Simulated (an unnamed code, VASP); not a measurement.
# What PBE and r²SCAN cost for LuCo3B2

The system is a crystal of composition LuCo3B2. A run at the r²SCAN level (6 atoms, 9×9×12 k mesh) needed 3.4 min in the unnamed code, on 2 threads of an Intel Xeon at 2.5 GHz (Skylake/Cascade Lake).

Cell: 6 atoms, space group P6/mmm, edges of 4.959, 4.959 and 3.035 Å, angles of 90°, 90° and 120°, 10.77 Å³ per atom. Single points with forces, stress and populations, run with the unnamed code. Settings: spin-polarised.

| Method | Basis | k mesh | Gap (eV) | Pressure (GPa) | Net moment (μB) | Wall time | Hardware | Notes |
| --- | --- | --- | --- | --- | --- | --- | --- | --- |
| PBE | PAW, 420 eV | 6×6×8 | none | −2.6 | 0.00 | 22 s | 8 threads, Arm Neoverse V2 |  |
| r²SCAN | PAW, 500 eV | 9×9×12 | none | −6.7 | 1.01 | 3.4 min | 2 threads, Intel Xeon at 2.5 GHz (Skylake/Cascade Lake) | also Bader charges and fields on a grid |

No ratio is drawn from the two times, since the runs differ in hardware and settings.

Starting cell: 6 atoms, space group P6/mmm, edges of 5.032, 5.032 and 3.080 Å, angles of 90°, 90° and 120°, 11.26 Å³ per atom. Relaxation of cell and atoms, run with VASP 6.6.1. Settings: plane waves to 600 eV with PAW (B, Co, Lu); a 4×4×6 k mesh; no spin polarisation; r²SCAN. Result: relaxed volume 10.41 Å³/atom, no gap.

The r²SCAN (unnamed code) run was launched with `dft run input.yaml --threads 2 --pin off --max-ram 4096MiB --backend cpu --events-out ev --progress --plain --runs-dir out`.

Each time is the wall time of a single run on a host shared with other jobs, which makes it rough. The unnamed code was a development build of December 2026, and later builds may differ in speed. With spin, its times can include a search for a lower state. Some runs may not have reached the lowest state. The results hold for the settings shown, and need not be converged.
